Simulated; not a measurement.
# CH6CuNO at 11 levels of theory: results, times and hardware

CH6CuNO has 10 atoms, and is taken here as neutral and with spin multiplicity 1. A run at the CCSD(T)/def2-TZVP level (174 basis functions) finished in 7.0 s, on one NVIDIA H100 GPU and 2 threads of an AMD EPYC 7R13 (Zen 3), building on an earlier run. Every run below took under ten seconds.

Neighbour distances include: Cu–O 1.79 Å, Cu–N 1.92 Å, C–O 1.39 Å, N–H 1.03 Å. Single points, computed with an electronic-structure code. Settings: no search from other starts.

| Method | Basis | Energy (hartree) | Correlation energy (hartree) | HOMO–LUMO gap (eV) | Wall time | Hardware | Notes |
| --- | --- | --- | --- | --- | --- | --- | --- |
| BLYP-D4 | def2-TZVP (174 functions) | −1812.37279 | – | 2.23 | 2.4 s | 2 threads, AMD EPYC 7R13 (Zen 3) | started from an earlier run |
| PBE-D4 | def2-TZVP (174 functions) | −1811.87524 | – | 2.32 | 2.3 s | 2 threads, AMD EPYC 7R13 (Zen 3) | started from an earlier run |
| B97M-V | def2-TZVP (174 functions) | −1811.93895 | – | 2.77 | 8.1 s | 2 threads, AMD EPYC 7R13 (Zen 3) | started from an earlier run |
| r²SCAN-D4 | def2-TZVP (174 functions) | −1812.20877 | – | 3.08 | 4.0 s | 2 threads, AMD EPYC 7R13 (Zen 3) | started from an earlier run |
| HF | 6-31G (66 functions) | −1809.24250 | – | 10.44 | 0.84 s | 2 threads, AMD EPYC 7R13 (Zen 3) |  |
| BHLYP-D4 | def2-TZVP (174 functions) | −1812.14886 | – | 6.52 | 4.0 s | 2 threads, AMD EPYC 7R13 (Zen 3) | started from an earlier run |
| LC-ωPBE | def2-TZVP (174 functions) | −1812.00664 | – | 9.22 | 3.6 s | 2 threads, AMD EPYC 7R13 (Zen 3) | started from an earlier run |
| PBE0-D4 | def2-TZVP (174 functions) | −1811.87304 | – | 4.55 | 4.0 s | 2 threads, AMD EPYC 7R13 (Zen 3) | started from an earlier run |
| PBE-QIDH | def2-TZVP (174 functions) | −1811.55800 | – | – | 6.5 s | 2 threads, AMD EPYC 7R13 (Zen 3) | 12 frozen orbitals; started from an earlier run |
| RPA@PBE | def2-TZVP (174 functions) | −1811.16606 | −1.57152 | – | 4.8 s | 2 threads, AMD EPYC 7R13 (Zen 3) | 12 frozen orbitals; started from an earlier run |
| CCSD(T) | def2-TZVP (174 functions) | −1810.77264 | −1.09871 | – | 7.0 s | 1 × NVIDIA H100 + 2 threads, AMD EPYC 7R13 (Zen 3) | 12 frozen orbitals; started from an earlier run |

No ratio to PBE-D4/def2-TZVP is drawn for the higher levels, because of different hardware or a start from an earlier run. A busy host probably lengthened the run of CCSD(T)/def2-TZVP.

The CCSD(T)/def2-TZVP run was launched with `dft run in.yaml --threads 2 --pin off --events-out ev --progress --plain --max-ram 32768MiB --backend cuda --devices 0, --max-vram 18GiB`.

Each time is the wall time of a single run on a host shared with other jobs, which makes it rough. Other jobs may have used the GPU too. The times of the program are those of a development build of December 2026. Results belong to these settings; their convergence is not shown here.
